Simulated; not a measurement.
# OsIr: results and run times by method

The system is a crystal of composition OsIr. A relaxation of cell and atoms at the r²SCAN level (2 atoms, 6×6×6 k mesh) took 8.8 s, on 1 thread of an Arm Neoverse V2. Every run below took under ten seconds.

Starting cell: 2 atoms, space group Pm-3m, edges of 3.067 Å, angles of 90°, 14.42 Å³ per atom. Relaxations of cell and atoms, run with an electronic-structure code. Settings: a 6×6×6 k mesh; no spin polarisation.

| Method | Basis | Relaxed volume (Å³/atom) | Gap (eV) | Wall time | Hardware |
| --- | --- | --- | --- | --- | --- |
| PBE | PAW, 420 eV | 14.93 | none | 5.7 s | 1 thread, Intel Xeon Platinum 8488C (Sapphire Rapids) |
| r²SCAN | PAW, 500 eV | 14.62 | none | 8.8 s | 1 thread, Arm Neoverse V2 |

No cost ratio is given, since the runs differ in hardware and settings.

The r²SCAN run was launched with `dft run input.yaml --threads 1 --pin off --max-ram 3072MiB --backend cpu --events-out ev --progress --plain --runs-dir out`.

Times are wall-clock times, each measured once on a host shared with other jobs, which makes it rough. The times of the program are those of a development build of December 2026. The results hold for the settings shown, and need not be converged.
